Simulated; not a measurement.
# The cost of calculations on C4H3N3S

C4H3N3S (SMILES N#CC(C#N)=C(N)S) has 11 atoms, and is taken here as neutral and with spin multiplicity 1. A run at the CCSD(T)/def2-SVP level (131 basis functions) needed 41 s, on 2 threads of an Arm Neoverse V2. Every run below took under a minute.

Neighbour distances include: C–S 1.76 Å, C–N 1.16 to 1.35 Å, C–C 1.40 to 1.42 Å, S–H 1.35 Å. Single points, computed with an electronic-structure code. Each one ran with 2 threads of an Arm Neoverse V2.

| Method | Basis | Energy (hartree) | Correlation energy (hartree) | Wall time | Notes |
| --- | --- | --- | --- | --- | --- |
| MP2 | def2-TZVPP (301 functions) | −715.56155 | −1.36577 | 15 s | 12 frozen orbitals |
| CCSD(T) | def2-SVP (131 functions) | −714.88440 | −1.19268 | 41 s | 12 frozen orbitals |

No cost ratio is given, since the runs differ in settings.

Another geometry was used too. Neighbour distances include: C–S 1.76 Å, C–N 1.15 to 1.34 Å, C–C 1.38 to 1.41 Å, S–H 1.33 Å. Single point, computed with an electronic-structure code. Settings: def2-SVP (131 functions); no search from other starts. r²SCAN-D4 took 3.6 s on 2 threads of an Arm Neoverse V2. Result: energy −716.06742 hartree, HOMO–LUMO gap 4.00 eV.

The CCSD(T)/def2-SVP run was launched with `dft run input.yaml --threads 2 --pin off --max-ram 5220MiB --events-out events.jsonl --progress --plain --runs-dir runs`.

Each time is the wall time of a single run on a shared host, where other jobs can slow it. The times of the program are those of a development build of December 2026. Unless noted, its times include a search for a lower state from other starts. Results belong to these settings; their convergence is not shown here.
